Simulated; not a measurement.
# The cost of calculations on CH6SSiSn

CH6SSiSn (SMILES S=C[SiH2][SnH3]) has 10 atoms, and is taken here as neutral and with spin multiplicity 1. A run at the CCSD(T)/def2-TZVPP level (249 basis functions) needed 3.5 min, on 4 threads of an Arm Neoverse V1.

Neighbour distances include: Sn–Si 2.57 Å, C–S 1.61 Å, Si–C 1.87 Å, Sn–H 1.71 Å. Single points, run with an electronic-structure code. Settings: core potential. Hardware for each run: 4 threads of an Arm Neoverse V1.

| Method | Basis | Energy (hartree) | Correlation energy (hartree) | HOMO–LUMO gap (eV) | Dipole (D) | Wall time | Notes |
| --- | --- | --- | --- | --- | --- | --- | --- |
| PBE-D4 | def2-TZVPP (249 functions) | −943.30969 | – | 1.54 | 1.60 | 3.0 s | also forces |
| r²SCAN-D4 | def2-TZVPP (249 functions) | −943.68790 | – | 1.81 | 1.73 | 6.5 s | also forces |
| B3LYP-D4 | def2-TZVPP (249 functions) | −943.81983 | – | 3.22 | 1.60 | 6.5 s | also forces |
| PBE0-D4 | def2-TZVPP (249 functions) | −943.38503 | – | 3.61 | – | 3.9 s |  |
| ωB97X-V | def2-TZVPP (249 functions) | −943.54814 | – | 8.11 | – | 11 s |  |
| B2PLYP | def2-TZVPP (249 functions) | −943.18646 | – | – | – | 7.5 s | 15 frozen orbitals |
| MP2 | def2-QZVPP (459 functions) | −942.22349 | −1.03734 | – | – | 27 s | 15 frozen orbitals |
| CCSD(T) | def2-TZVPP (249 functions) | −942.03526 | −0.87272 | – | – | 3.5 min | 15 frozen orbitals |

On like hardware and at like settings, r²SCAN-D4/def2-TZVPP took about 2.2 times as long as PBE-D4/def2-TZVPP, and B3LYP-D4/def2-TZVPP about 2.2 times. No ratio to PBE-D4/def2-TZVPP is drawn for the other higher levels, since the runs differ in settings.

The CCSD(T)/def2-TZVPP run was launched with `dft run in.yaml --threads 4 --pin off --events-out ev --progress --plain --max-ram 10444MiB`.

Times are wall-clock times, each measured once on a shared host, where other jobs can slow it. The times of the program are those of a development build of December 2026. Unless noted, its times include a search for a lower state from other starts. Results belong to these settings; their convergence is not shown here.
